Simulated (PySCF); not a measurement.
# The cost of calculations on C4H9NOS

C4H9NOS (SMILES NCC1CCS1=O) has 16 atoms, and is taken here as neutral and with spin multiplicity 1. An NMR calculation at the PBE0/pcSseg-1 level (171 basis functions) finished in 16 s in PySCF, on 1 thread of an Intel Xeon 6975P-C (Granite Rapids).

Neighbour distances include: S–O 1.46 Å, C–S 1.86 to 1.88 Å, C–N 1.44 Å, C–C 1.53 Å. NMR calculations, computed with PySCF 2.14.0 (with in-house routines). Settings: density fitting. Each run used 1 thread of an Intel Xeon 6975P-C (Granite Rapids).
- BLYP (Sadlej pVTZ, 257 functions; continuum solvent, chloroform): 30 s; mean C shielding 139.6 ppm, mean H shielding 29.19 ppm, HOMO–LUMO gap 4.51 eV
- PBE0 (pcSseg-1, 171 functions; also field gradients): 16 s; mean C shielding 140.5 ppm, mean H shielding 29.22 ppm, HOMO–LUMO gap 6.88 eV

No ratio is drawn from the two times, since the runs differ in settings.

Each time is the wall time of a single run on a shared host, where other jobs can slow it. Results belong to these settings; their convergence is not shown here.
